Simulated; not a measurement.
What r²SCAN and PBE0 cost for C2H4N2SSi

C2H4N2SSi (SMILES [SiH3]c1ncns1) has 10 atoms, and is taken here as neutral and with spin multiplicity 3, which need not be its ground state. A run at the PBE0/def2-SVPD level (163 basis functions) needed 13 s, on 2 threads of an Intel Xeon at 2.7 GHz. Every run below took under a minute.

Neighbour distances include: N–S 1.67 Å, C–S 1.75 Å, Si–C 1.89 Å, C–N 1.32 to 1.37 Å. Single point, computed with an electronic-structure code. Settings: def2-SVPD (163 functions); unrestricted. PBE0 took 13 s on 2 threads of an Intel Xeon at 2.7 GHz. Result: energy −874.83432 hartree.

Another geometry was used too. Neighbour distances include: N–S 1.63 Å, C–S 1.75 Å, Si–C 1.88 Å, C–N 1.30 to 1.34 Å. Single point, computed with an electronic-structure code. Settings: def2-SVP (112 functions); unrestricted; no search from other starts. r²SCAN-D4 took 5.7 s on 2 threads of an Intel Xeon at 2.7 GHz. Result: energy −875.13130 hartree.

The PBE0/def2-SVPD run was launched with:
    dft run input.yaml --threads 2 --pin off --max-ram 4350MiB --events-out events.jsonl --progress --plain --runs-dir runs

Times are wall-clock times, each measured once on a shared host, where other jobs can slow it. The times of the program are those of a development build of December 2026. Unless noted, its times include a search for a lower state from other starts. The results hold for the settings shown, and need not be converged.
